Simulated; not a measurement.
# C4H8BFO at 3 levels of theory: results, times and hardware

C4H8BFO (SMILES BC1COC(F)C1) has 15 atoms, and is taken here as neutral and with spin multiplicity 1. A run at the CCSD(T)/def2-SVP level (138 basis functions) finished in 95 s, on 2 threads of an AMD EPYC (Zen 3). Every run below took under five minutes.

Neighbour distances include: C–F 1.39 Å, C–O 1.38 to 1.44 Å, C–C 1.52 to 1.54 Å, B–C 1.55 Å. Single points, run with an electronic-structure code. Each run used 2 threads of an AMD EPYC (Zen 3).

| Method | Basis | Energy (hartree) | Correlation energy (hartree) | Wall time | Notes |
| --- | --- | --- | --- | --- | --- |
| MP2 | def2-TZVPP (329 functions) | −356.48004 | −1.24919 | 32 s | 7 frozen orbitals |
| CCSD(T) | def2-SVP (138 functions) | −355.90418 | −1.08594 | 95 s | 7 frozen orbitals |

No cost ratio is given, since the runs differ in settings.

Another geometry was used too. Neighbour distances include: C–F 1.39 Å, C–O 1.37 to 1.42 Å, C–C 1.54 Å, B–C 1.57 Å. Single point, run with an electronic-structure code. Settings: def2-SVP (138 functions); no search from other starts. r²SCAN-D4 took 6.3 s on 2 threads of an AMD EPYC (Zen 3). Result: energy −356.65789 hartree, HOMO–LUMO gap 4.58 eV.

The CCSD(T)/def2-SVP run was launched with `dft run input.yaml --threads 2 --pin off --max-ram 5220MiB --events-out events.jsonl --progress --plain --runs-dir runs`.

Times are wall-clock times, each measured once on a shared host, where other jobs can slow it. The times of the program are those of a development build of December 2026. Unless noted, its times include a search for a lower state from other starts. Results belong to these settings; their convergence is not shown here.
